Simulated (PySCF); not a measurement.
# The cost of calculations on C5H7NO2

C5H7NO2 (SMILES CC(=O)C=CC(N)=O) has 15 atoms, and is taken here as neutral and with spin multiplicity 1. A TDDFT calculation at the PBE0/def2-SVPD level (222 basis functions) needed 34 s in PySCF, on 1 thread of an Arm Neoverse V1. Every run below took under a minute.

Neighbour distances include: C–O 1.21 Å, C–N 1.36 Å, C–C 1.33 to 1.50 Å, N–H 1.00 to 1.01 Å. TDDFT calculations with polarisability, computed with PySCF 2.14.0 (with in-house routines). Settings: density fitting. Each run used 1 thread of an Arm Neoverse V1.

| Method | Basis | Lowest singlet excitation (eV) | HOMO–LUMO gap (eV) | Wall time | Notes |
| --- | --- | --- | --- | --- | --- |
| PBE0 | def2-SVPD (222 functions) | 3.38 | 5.16 | 34 s | 6 singlets and 2 triplets |
| mPW1PW91 | 3-21G (86 functions) | 3.44 | 5.29 | 8.1 s | 3 singlets and 5 triplets |

No ratio is drawn from the two times, since the runs differ in settings.

Times are wall-clock times, each measured once on a host shared with other jobs, which makes it rough. Results belong to these settings; their convergence is not shown here.
